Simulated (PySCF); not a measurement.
# What r²SCAN and B3LYP cost for C7H5N2S2Tm

C7H5N2S2Tm has 17 atoms, and is taken here as neutral and with spin multiplicity 1. A run at the B3LYP level (220 basis functions) took 24 s in PySCF, on 4 threads of an Arm Neoverse V1, building on an earlier run. Every run below took under a minute.

Neighbour distances include: Tm–N 2.17 Å, Tm–C 2.60 to 2.61 Å, C–S 1.58 Å, C–N 1.20 Å. Single points with forces, computed with PySCF 2.14.0. Settings: Tm lcecp-1-SVP with ECP58, C def2-SVP, H def2-SVP, N def2-SVP, S def2-SVP (220 functions); density fitting; 12 f electrons in the core, outside the multiplicity; started from an earlier run. Hardware for each run: 4 threads of an Arm Neoverse V1.
- r²SCAN: 32 s; energy −1213.85908 hartree, HOMO–LUMO gap 3.34 eV, dipole 4.25 D
- B3LYP: 24 s; energy −1214.14523 hartree, HOMO–LUMO gap 4.05 eV, dipole 4.28 D

No ratio is drawn from the two times, because of a start from an earlier run.

The B3LYP run was launched with `OMP_NUM_THREADS=4 python run.py`.

Times are wall-clock times, each measured once on a host shared with other jobs, which makes it rough. The results hold for the settings shown, and need not be converged.
